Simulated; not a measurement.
# What HF and r²SCAN cost for Si3H3OCl

Si3H3OCl (SMILES Cl[Si]1=[SiH]O[SiH2]1) has 8 atoms, and is taken here as neutral and with spin multiplicity 1. A run at the r²SCAN-D4/def2-SVP level (101 basis functions) finished in 1.5 s, on 2 threads of an Intel Xeon 6975P-C (Granite Rapids). Every run below took under ten seconds.

Neighbour distances: Si–Cl 2.13 Å, Si–Si 2.36 to 2.39 Å, Si–O 1.61 to 1.71 Å, Si–H 1.47 to 1.48 Å. Single points, computed with an electronic-structure code. Hardware for each run: 2 threads of an Intel Xeon 6975P-C (Granite Rapids).
- r²SCAN-D4 (def2-SVP, 101 functions; no search from other starts): 1.5 s; energy −1405.10122 hartree, HOMO–LUMO gap 1.43 eV
- HF (STO-3G, 44 functions): 0.24 s; energy −1386.98427 hartree

No ratio is drawn from the two times, since the runs differ in settings.

The r²SCAN-D4/def2-SVP run was launched with `dft run input.yaml --threads 2 --pin off --max-ram 4350MiB --events-out events.jsonl --progress --plain --runs-dir runs`.

Times are wall-clock times, each measured once on a shared host, where other jobs can slow it. The times of the program are those of a development build of December 2026. Unless noted, its times include a search for a lower state from other starts. The results hold for the settings shown, and need not be converged.
